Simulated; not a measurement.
How long does CCSD(T) take for CH6GaInO?

CH6GaInO (SMILES [CH3][In]([OH])[GaH2]) has 10 atoms, and is taken here as neutral and with spin multiplicity 1. A run at the CCSD(T)/def2-TZVPP level (244 basis functions) needed 3.7 s, on one NVIDIA H100 GPU and 2 threads of an AMD EPYC 7R13 (Zen 3). Every run below took under a minute.

Neighbour distances include: In–Ga 2.62 Å, In–O 2.01 Å, In–C 2.15 Å, Ga–H 1.58 Å. Single points, run with an electronic-structure code. Settings: core potential.

Method      Basis                       Energy (hartree)  Correlation energy (hartree)  HOMO–LUMO gap (eV)  Dipole (D)  Wall time  Hardware                                            Notes
LDA         def2-TZVPP (244 functions)  −2227.69583       –                             2.63                –           2.0 s      2 threads, AMD EPYC 7R13 (Zen 3)
revPBE-D4   def2-TZVPP (244 functions)  −2231.87956       –                             2.78                –           3.0 s      2 threads, AMD EPYC 7R13 (Zen 3)
B97M-V      def2-TZVPP (244 functions)  −2231.59906       –                             3.00                –           12 s       2 threads, AMD EPYC 7R13 (Zen 3)
r²SCAN-D4   def2-TZVPP (244 functions)  −2231.98679       –                             3.16                1.73        6.5 s      2 threads, AMD EPYC 7R13 (Zen 3)                    also forces
HSE06-D4    def2-TZVPP (244 functions)  −2231.59779       –                             3.74                –           6.0 s      2 threads, AMD EPYC 7R13 (Zen 3)
PBE0-D4     def2-TZVPP (244 functions)  −2231.60630       –                             4.49                –           5.0 s      2 threads, AMD EPYC 7R13 (Zen 3)
r²SCANh-D4  def2-TZVPP (244 functions)  −2231.95509       –                             3.80                –           7.5 s      2 threads, AMD EPYC 7R13 (Zen 3)
B2PLYP      def2-TZVPP (244 functions)  −2231.31912       –                             –                   –           9.5 s      2 threads, AMD EPYC 7R13 (Zen 3)                    15 frozen orbitals
MP2         def2-QZVPP (465 functions)  −2230.20084       −1.41605                      –                   –           3.8 s      1 × NVIDIA H100 + 2 threads, AMD EPYC 7R13 (Zen 3)  15 frozen orbitals
RPA@PBE     def2-TZVPP (244 functions)  −2230.12761       −1.46774                      –                   –           10 s       2 threads, AMD EPYC 7R13 (Zen 3)                    15 frozen orbitals
CCSD(T)     def2-TZVPP (244 functions)  −2229.73443       −0.99744                      –                   –           3.7 s      1 × NVIDIA H100 + 2 threads, AMD EPYC 7R13 (Zen 3)  15 frozen orbitals

On like hardware and at like settings, PBE0-D4/def2-TZVPP took about 2.6 times as long as LDA/def2-TZVPP, B2PLYP/def2-TZVPP about 4.9 times and RPA@PBE/def2-TZVPP about 5.1 times. No ratio to LDA/def2-TZVPP is drawn for r²SCAN-D4/def2-TZVPP, MP2/def2-QZVPP or CCSD(T)/def2-TZVPP, since the runs differ in hardware or settings.

The CCSD(T)/def2-TZVPP run was launched with:
    dft run in.yaml --threads 2 --pin off --events-out ev --progress --plain --max-ram 31744MiB --backend cuda --devices 0, --max-vram 18GiB

Times are wall-clock times, each measured once on a shared host, where other jobs can slow it. Other jobs may have used the GPU too. The program was a development build of December 2026, and later builds may differ in speed. Unless noted, its times include a search for a lower state from other starts. Results belong to these settings; their convergence is not shown here.
